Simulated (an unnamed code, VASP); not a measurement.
# Timings for CdCP2: PBEsol and r²SCAN

The system is a crystal of composition CdCP2. A relaxation of cell and atoms at the r²SCAN+rVV10 level (8 atoms, 8×4×6 k mesh) needed 2.3 min in the unnamed code, on 4 threads of an Arm Neoverse V2.

Starting cell: 8 atoms, space group Pmn2_1, edges of 2.808, 9.299 and 4.805 Å, angles of 90°, 15.68 Å³ per atom. Relaxation of cell and atoms, run with the unnamed code. Settings: plane waves to 500 eV with PAW; an 8×4×6 k mesh; no spin polarisation. r²SCAN+rVV10 took 2.3 min on 4 threads of an Arm Neoverse V2. Result: relaxed volume 15.88 Å³/atom, no gap.

Starting cell: 8 atoms, space group P1, edges of 2.846, 9.520 and 4.592 Å, angles of 90.6°, 91.4° and 91.7°, 15.54 Å³ per atom. Relaxation of cell and atoms, computed with VASP 6.6.1. Settings: plane waves to 600 eV with PAW (C, Cd, P); a 6×2×4 k mesh; no spin polarisation; PBEsol with 1 MPI rank on an AMD EPYC (Zen 5). Result: relaxed volume 15.26 Å³/atom, no gap.

The r²SCAN+rVV10 run was launched with `dft run input.yaml --threads 4 --pin off --max-ram 4608MiB --backend cpu --events-out ev --progress --plain --runs-dir out`.

Times are wall-clock times, each measured once on a shared host, where other jobs can slow it. The unnamed code was a development build of December 2026, and later builds may differ in speed. The results hold for the settings shown, and need not be converged.
